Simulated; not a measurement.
# C3H8SSi at 2 levels of theory: results, times and hardware

C3H8SSi (SMILES [SiH3]CC1CS1) has 13 atoms, and is taken here as neutral and with spin multiplicity 1. A run at the r²SCAN-D4/def2-SVP level (118 basis functions) finished in 2.8 s, on 2 threads of an Arm Neoverse V1. Every run below took under ten seconds.

Neighbour distances include: C–S 1.80 to 1.82 Å, Si–C 1.91 Å, C–C 1.48 to 1.50 Å, Si–H 1.46 Å. Single points, run with an electronic-structure code. Hardware for each run: 2 threads of an Arm Neoverse V1.

| Method | Basis | Energy (hartree) | Wall time | Notes |
| --- | --- | --- | --- | --- |
| r²SCAN-D4 | def2-SVP (118 functions) | −806.35944 | 2.8 s | no search from other starts |
| HF | STO-3G (41 functions) | −795.63614 | 0.24 s |  |

No cost ratio is given, since the runs differ in settings.

The r²SCAN-D4/def2-SVP run was launched with `dft run input.yaml --threads 2 --pin off --max-ram 4350MiB --events-out events.jsonl --progress --plain --runs-dir runs`.

Each time is the wall time of a single run on a host shared with other jobs, which makes it rough. The times of the program are those of a development build of December 2026. Unless noted, its times include a search for a lower state from other starts. Results belong to these settings; their convergence is not shown here.
